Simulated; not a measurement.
# CCl2InN: results and run times by method

CCl2InN has 5 atoms, and is taken here as neutral and with spin multiplicity 1. A run at the CCSD(T)/def2-TZVPP level (196 basis functions) finished in 80 s, on 4 threads of an Arm Neoverse V2, building on an earlier run.

Neighbour distances: In–Cl 2.32 Å, In–C 2.10 Å, C–N 1.16 Å. Single points, computed with an electronic-structure code. Each run used 4 threads of an Arm Neoverse V2.

| Method | Basis | Energy (hartree) | Correlation energy (hartree) | HOMO–LUMO gap (eV) | Wall time | Notes |
| --- | --- | --- | --- | --- | --- | --- |
| BLYP-D4 | def2-TZVP (186 functions) | −1203.48771 | – | 4.38 | 1.8 s | no search from other starts; core potential; started from an earlier run |
| PBE-D4 | def2-TZVP (186 functions) | −1203.06404 | – | 4.51 | 1.6 s | no search from other starts; core potential; started from an earlier run |
| r²SCAN-D4 | def2-TZVP (186 functions) | −1203.50203 | – | 5.08 | 3.8 s | no search from other starts; core potential; started from an earlier run |
| HF | x2c-TZVPPall (206 functions) | −6892.71680 | – | – | 2.4 s |  |
| HSE06-D4 | def2-TZVP (186 functions) | −1203.11169 | – | 6.05 | 2.6 s | no search from other starts; core potential; started from an earlier run |
| LC-ωPBE | def2-TZVP (186 functions) | −1203.24428 | – | 11.79 | 2.2 s | no search from other starts; core potential; started from an earlier run |
| r²SCANh-D4 | def2-TZVP (186 functions) | −1203.47861 | – | 5.92 | 4.6 s | no search from other starts; core potential; started from an earlier run |
| PBE-QIDH | def2-TZVP (186 functions) | −1202.74288 | – | – | 4.4 s | 16 frozen orbitals; no search from other starts; core potential; started from an earlier run |
| MP2 | def2-TZVP (186 functions) | −1201.66473 | −0.96731 | – | 2.2 s | 16 frozen orbitals; no search from other starts; core potential; started from an earlier run |
| RPA@PBE | def2-TZVP (186 functions) | −1202.10730 | −1.47752 | – | 4.0 s | 16 frozen orbitals; no search from other starts; core potential; started from an earlier run |
| CCSD(T) | def2-TZVPP (196 functions) | −1201.73911 | −1.04163 | – | 80 s | 16 frozen orbitals; no search from other starts; core potential; started from an earlier run |

No ratio to PBE-D4/def2-TZVP is drawn for the higher levels, because of different settings or a start from an earlier run.

The CCSD(T)/def2-TZVPP run was launched with `dft run in.yaml --threads 4 --pin off --events-out ev --progress --plain --max-ram 3916MiB`.

Each time is the wall time of a single run on a host shared with other jobs, which makes it rough. The program was a development build of December 2026, and later builds may differ in speed. Unless noted, its times include a search for a lower state from other starts. The results hold for the settings shown, and need not be converged.
